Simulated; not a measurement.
Timings for AlH3Br: PBE, CCSD(T) and more

AlH3Br has 5 atoms, and is taken here as neutral and with spin multiplicity 2. A run at the CCSD(T)/def2-TZVPPD level (156 basis functions) finished in 73 s, on 4 threads of an Arm Neoverse V1, building on an earlier run.

Neighbour distances: Al–Br 2.42 Å, Al–H 1.62 Å. Single points, computed with an electronic-structure code. Settings: unrestricted. Each one ran with 4 threads of an Arm Neoverse V1.

Method     Basis                        Energy (hartree)  Correlation energy (hartree)  Wall time  Notes
PBE-D4     def2-TZVPD (127 functions)   −2817.81594       –                             2.9 s      no search from other starts; started from an earlier run
r²SCAN-D4  def2-TZVPD (127 functions)   −2818.29954       –                             9.5 s      no search from other starts; started from an earlier run
PBE0-D4    def2-TZVPD (127 functions)   −2817.92099       –                             19 s
CCSD(T)    def2-TZVPPD (156 functions)  −2816.43327       −0.40952                      73 s       14 frozen orbitals; no search from other starts; started from an earlier run

No ratio to PBE-D4/def2-TZVPD is drawn for r²SCAN-D4/def2-TZVPD, PBE0-D4/def2-TZVPD or CCSD(T)/def2-TZVPPD, because of different settings or a start from an earlier run. The T1 diagnostic reaches 0.065, so coupled cluster is less dependable here than usual.

The CCSD(T)/def2-TZVPPD run was launched with:
    dft run in.yaml --threads 4 --pin off --events-out ev --progress --plain --max-ram 3916MiB

Times are wall-clock times, each measured once on a shared host, where other jobs can slow it. The times of the program are those of a development build of December 2026. Unless noted, its times include a search for a lower state from other starts. Results belong to these settings; their convergence is not shown here.
